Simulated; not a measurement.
# The cost of calculations on LiWO3

The system is a crystal of composition LiWO3. A run at the r²SCAN level (5 atoms, 8×8×8 k mesh) took 12 s, on 1 thread of an Intel Xeon 6975P-C (Granite Rapids).

Starting cell: 5 atoms, space group Amm2, edges of 3.871, 3.912 and 3.912 Å, angles of 86.3°, 90° and 90°, 11.82 Å³ per atom. Relaxation of cell and atoms, run with an electronic-structure code. Settings: plane waves to 420 eV with PAW; a 4×4×4 k mesh; no spin polarisation. PBE took 9.3 s on 1 thread of an Intel Xeon 6975P-C (Granite Rapids). Result: relaxed volume 11.89 Å³/atom, no gap.

Another cell: 5 atoms, space group Amm2, edges of 3.908, 3.894 and 3.894 Å, angles of 87.9°, 90° and 90°, 11.84 Å³ per atom. Single point with forces and stress, run with an electronic-structure code. Settings: plane waves to 500 eV with PAW; an 8×8×8 k mesh; no spin polarisation. r²SCAN took 12 s on 1 thread of an Intel Xeon 6975P-C (Granite Rapids). Result: no gap, pressure −4.7 GPa, largest force 0.052 eV/Å.

The r²SCAN run was launched with `dft run input.yaml --threads 1 --pin off --max-ram 2560MiB --backend cpu --events-out ev --progress --plain --runs-dir out`.

Each time is the wall time of a single run on a host shared with other jobs, which makes it rough. The times of the program are those of a development build of December 2026. Results belong to these settings; their convergence is not shown here.
